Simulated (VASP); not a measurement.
# What PBE and B3LYP cost for InHF2

The system is InHF2 in a periodic box. A run at the B3LYP-D3(BJ) level (4 atoms, 1×1×1 k mesh) needed 14 min in VASP, with 1 MPI rank on an Intel Xeon Platinum 8175M (Skylake).

Cell: 4 atoms, edges of 13.000, 12.000 and 11.000 Å, angles of 90°. Single points with forces and stress, run with VASP 6.6.1. Settings: a 1×1×1 k mesh; no spin polarisation. Each one ran with 1 MPI rank on an Intel Xeon Platinum 8175M (Skylake).

| Method | Basis | Gap (eV) | Largest force (eV/Å) | Wall time | Notes |
| --- | --- | --- | --- | --- | --- |
| PBE | PAW (F, H, In_d), 520 eV | 5.46 | 0.726 | 5.6 min |  |
| revPBE-D4 | PAW (F, H, In_d), 520 eV | 5.50 | 0.894 | 5.1 min |  |
| B3LYP-D3(BJ) | PAW (F_s, H_s, In_d), 400 eV | 7.45 | 0.676 | 14 min | PRECFOCK = Fast; also fields on a grid |

No ratio to PBE is drawn for B3LYP-D3(BJ), since the runs differ in settings. The forces show that the atoms are well away from equilibrium. The time of B3LYP-D3(BJ) includes a first step with PBE, which took 3.8 min.

Each step of the B3LYP-D3(BJ) run was launched with `mpirun -np 1 vasp_gam > vasp.out`.

Times are wall-clock times, each measured once on a host shared with other jobs, which makes it rough. Gaps lie between the cell's highest filled and lowest empty level on the k mesh. Results belong to these settings; their convergence is not shown here.
